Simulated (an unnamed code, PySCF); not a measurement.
How long does CCSD(T) take for C5H6N2Si?

C5H6N2Si (SMILES C#Cc1cncn1[SiH3]) has 14 atoms, and is taken here as neutral and with spin multiplicity 1. A run at the CCSD(T)/def2-SVP level (146 basis functions) finished in 96 s in the unnamed code, on 2 threads of an Intel Xeon at 2.5 GHz (Skylake/Cascade Lake).

Neighbour distances include: Si–N 1.75 Å, C–N 1.30 to 1.38 Å, C–C 1.20 to 1.40 Å, Si–H 1.46 Å. TDDFT calculations with polarisability, run with PySCF 2.14.0 (with in-house routines). Settings: density fitting. Each run used 1 thread of an Arm Neoverse V1.

Method  Basis                      Lowest singlet excitation (eV)  HOMO–LUMO gap (eV)  Notes
KT3     pcseg-1 (146 functions)    4.95                            4.16                1 singlet and 2 triplets; Tamm–Dancoff; continuum solvent, acetonitrile
PBE0    def2-SVPD (212 functions)  5.25                            5.89                6 singlets and 2 triplets; also fields on a grid

Another geometry was used too. Neighbour distances include: Si–N 1.79 Å, C–N 1.31 to 1.39 Å, C–C 1.21 to 1.41 Å, Si–H 1.49 Å. Single points, run with the unnamed code. Each run used 2 threads of an Intel Xeon at 2.5 GHz (Skylake/Cascade Lake).

Method   Basis                       Energy (hartree)  Correlation energy (hartree)  Wall time  Notes
MP2      def2-TZVPP (343 functions)  −592.02445        −1.29303                      61 s       12 frozen orbitals
CCSD(T)  def2-SVP (146 functions)    −591.44214        −1.15193                      96 s       12 frozen orbitals

No ratio is drawn from the two times, since the runs differ in settings.

Neighbour distances include: Si–N 1.75 Å, C–N 1.30 to 1.38 Å, C–C 1.20 to 1.40 Å, Si–H 1.46 Å. Single point, computed with the unnamed code. Settings: def2-SVP (146 functions); no search from other starts. r²SCAN-D4 took 7.2 s on 2 threads of an Intel Xeon at 2.5 GHz (Skylake/Cascade Lake). Result: energy −592.56178 hartree, HOMO–LUMO gap 4.38 eV.

The CCSD(T)/def2-SVP run was launched with:
    dft run input.yaml --threads 2 --pin off --max-ram 5220MiB --events-out events.jsonl --progress --plain --runs-dir runs

Each time is the wall time of a single run on a shared host, where other jobs can slow it. The times of the unnamed code are those of a development build of December 2026. Unless noted, its times include a search for a lower state from other starts. The results hold for the settings shown, and need not be converged.
